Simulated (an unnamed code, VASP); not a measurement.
# The cost of calculations on RbCd2Br4

The system is a periodic cell of composition RbCd2Br4. A run at the r²SCAN level (7 atoms, 4×8×4 k mesh) finished in 78 s in the unnamed code, on 1 thread of an Intel Xeon Platinum 8488C (Sapphire Rapids).

Starting cell: 7 atoms, space group P1, edges of 4.369, 7.730 and 8.577 Å, angles of 104.9°, 90° and 88.6°, 39.98 Å³ per atom. Relaxation of cell and atoms, computed with VASP 6.6.1. Settings: plane waves to 500 eV with PAW (Br, Cd, Rb_sv); a 6×4×4 k mesh; no spin polarisation; PBE. Result: relaxed volume 39.52 Å³/atom, no gap.

Another cell: 7 atoms, space group P2/m, edges of 7.695, 4.349 and 8.574 Å, angles of 90°, 105.8° and 90°, 39.44 Å³ per atom. Single point with forces and stress, run with the unnamed code. Settings: plane waves to 500 eV with PAW; a 4×8×4 k mesh; no spin polarisation. r²SCAN took 78 s on 1 thread of an Intel Xeon Platinum 8488C (Sapphire Rapids). Result: no gap, pressure −0.8 GPa, largest force 0.115 eV/Å.

The r²SCAN run was launched with `dft run input.yaml --threads 1 --pin off --max-ram 2560MiB --backend cpu --events-out ev --progress --plain --runs-dir out`.

Each time is the wall time of a single run on a host shared with other jobs, which makes it rough. The times of the unnamed code are those of a development build of December 2026. The results hold for the settings shown, and need not be converged.
